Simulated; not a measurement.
# What PBE and PBE0 cost for C11H12N4

C11H12N4 has 27 atoms, and is taken here with a charge of +1 and with spin multiplicity 2. A run at the PBE0-D4/def2-SVP level (270 basis functions) finished in 7.0 s, on 6 threads of an Intel Xeon 6975P-C (Granite Rapids).

Neighbour distances: C–N 1.33 to 1.45 Å, C–C 1.39 to 1.48 Å, C–H 1.10 to 1.11 Å. Single points, run with an electronic-structure code. Settings: def2-SVP (270 functions); unrestricted; no search from other starts. Each run used 6 threads of an Intel Xeon 6975P-C (Granite Rapids).

| Method | Energy (hartree) | Wall time | Notes |
| --- | --- | --- | --- |
| PBE-D4 | −643.90995 | 4.8 s | started from an earlier run |
| PBE0-D4 | −643.93966 | 7.0 s |  |

No ratio is drawn from the two times, since the runs differ in settings.

The PBE0-D4 run was launched with `dft run in.yaml --threads 6 --pin off --events-out ev --progress --plain --max-ram 7833MiB`.

Times are wall-clock times, each measured once on a host shared with other jobs, which makes it rough. The times of the program are those of a development build of December 2026. The results hold for the settings shown, and need not be converged.
